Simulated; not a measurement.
# How long does PBE-QIDH take for C3H7Br?

C3H7Br has 11 atoms, and is taken here with a charge of −1 and with spin multiplicity 2. A run at the PBE-QIDH/aug-pcseg-2 level (358 basis functions) finished in 3.8 min, on 4 threads of an Arm Neoverse V1. Every run below took under five minutes.

Neighbour distances: C–Br 1.97 Å, C–C 1.51 Å, C–H 1.09 Å. Single points with forces, computed with an electronic-structure code. Settings: unrestricted. Each run used 4 threads of an Arm Neoverse V1.

| Method | Basis | Energy (hartree) | Wall time | Notes |
| --- | --- | --- | --- | --- |
| SVWN5 | aug-cc-pVDZ (168 functions) | −2687.98333 | 7.0 s |  |
| PBE-QIDH | aug-pcseg-2 (358 functions) | −2691.96920 | 3.8 min | 12 frozen orbitals |

No cost ratio is given, since the runs differ in settings.

Another geometry was used too. Neighbour distances: C–Br 2.01 Å, C–C 1.52 Å, C–H 1.09 to 1.10 Å. Single point, run with an electronic-structure code. Settings: def2-TZVPD (231 functions); unrestricted; no search from other starts. PBE0 took 8.4 s on 2 threads of an AMD EPYC 9R45 (Zen 5). Result: energy −2692.25689 hartree.

The PBE-QIDH/aug-pcseg-2 run was launched with `dft run in.yaml --threads 4 --pin off --events-out ev --progress --plain --max-ram 10444MiB`.

Times are wall-clock times, each measured once on a host shared with other jobs, which makes it rough. The times of the program are those of a development build of December 2026. Unless noted, its times include a search for a lower state from other starts. The results hold for the settings shown, and need not be converged.
